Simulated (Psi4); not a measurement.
# CH2BCl2: results and run times by method

CH2BCl2 has 6 atoms, and is taken here with a charge of +1 and with spin multiplicity 1. A run at the B2PLYP/aug-cc-pVDZ level (118 basis functions) needed 23 s in Psi4, on 1 thread of an Intel Xeon 6975P-C (Granite Rapids). Every run below took under five minutes.

Neighbour distances: B–Cl 1.74 Å, B–C 1.49 Å, C–H 1.08 Å. Single points, run with Psi4 1.11.

| Method | Basis | Energy (hartree) | HOMO–LUMO gap (eV) | Wall time | Hardware | Notes |
| --- | --- | --- | --- | --- | --- | --- |
| HF | 3-21G (48 functions) | −977.62534 | 8.96 | 3.6 s | 1 thread, Intel Xeon Platinum 8375C (Ice Lake) |  |
| HSE06 | aug-cc-pVDZ (118 functions) | −983.89766 | 1.52 | 2.6 min | 1 thread, Intel Xeon Platinum 8375C (Ice Lake) | also forces |
| ωB97M-V | aug-cc-pVDZ (118 functions) | −984.16496 | 6.54 | 1.7 min | 1 thread, Intel Xeon 6975P-C (Granite Rapids) |  |
| B2PLYP | aug-cc-pVDZ (118 functions) | −983.88519 | – | 23 s | 1 thread, Intel Xeon 6975P-C (Granite Rapids) | 12 frozen orbitals |

On like hardware and at like settings, B2PLYP/aug-cc-pVDZ took about 0.22 times as long as ωB97M-V/aug-cc-pVDZ. A ratio under one can come from fewer iterations or a quieter host. A busy host probably lengthened the run of HF/3-21G.

The B2PLYP/aug-cc-pVDZ run was launched with `python run.py`.

Times are wall-clock times, each measured once on a host shared with other jobs, which makes it rough. The results hold for the settings shown, and need not be converged.
